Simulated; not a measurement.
How long does RPA@PBE take for WSiH2?

WSiH2 has 4 atoms, and is taken here with a charge of +1 and with spin multiplicity 2. A run at the RPA@PBE/def2-TZVPP level (126 basis functions) needed 10 s, on one NVIDIA H100 GPU and 2 threads of an AMD EPYC 7R13 (Zen 3). Every run below took under five minutes.

Neighbour distances: W–Si 2.32 Å, Si–H 1.49 Å. Single points, computed with an electronic-structure code. Settings: def2-TZVPP (126 functions); unrestricted; core potential.

Method   Energy (hartree)  Correlation energy (hartree)  Wall time  Hardware                                            Notes
BLYP     −357.33036        –                             10 s       1 × NVIDIA H100 + 2 threads, AMD EPYC 7R13 (Zen 3)
PBE      −357.22476        –                             12 s       1 × NVIDIA H100 + 2 threads, AMD EPYC 7R13 (Zen 3)
r²SCAN   −357.34975        –                             25 s       1 × NVIDIA H100 + 2 threads, AMD EPYC 7R13 (Zen 3)
HF       −356.12659        –                             72 s       1 thread, AMD EPYC 7R13 (Zen 3)
B3LYP    −357.38582        –                             21 s       1 × NVIDIA H100 + 2 threads, AMD EPYC 7R13 (Zen 3)
PBE0     −357.20503        –                             14 s       1 × NVIDIA H100 + 2 threads, AMD EPYC 7R13 (Zen 3)
ωB97M-V  −357.21323        –                             25 s       1 × NVIDIA H100 + 2 threads, AMD EPYC 7R13 (Zen 3)
B2PLYP   −357.01843        –                             14 s       1 × NVIDIA H100 + 2 threads, AMD EPYC 7R13 (Zen 3)  9 frozen orbitals
RPA@PBE  −356.54680        −0.46633                      10 s       1 × NVIDIA H100 + 2 threads, AMD EPYC 7R13 (Zen 3)  9 frozen orbitals

No ratio to PBE is drawn for the higher levels, because of searches for a lower state. ⟨S²⟩ of the unrestricted determinant reaches 2.58, against 0.75 for a pure spin state.

The RPA@PBE run was launched with:
    dft run in.yaml --threads 2 --pin off --events-out ev --progress --plain --max-ram 16896MiB --backend cuda --devices 0, --max-vram 18GiB

Each time is the wall time of a single run on a shared host, where other jobs can slow it. Other jobs may have used the GPU too. The program was a development build of December 2026, and later builds may differ in speed. Unless noted, its times include a search for a lower state from other starts. The results hold for the settings shown, and need not be converged.
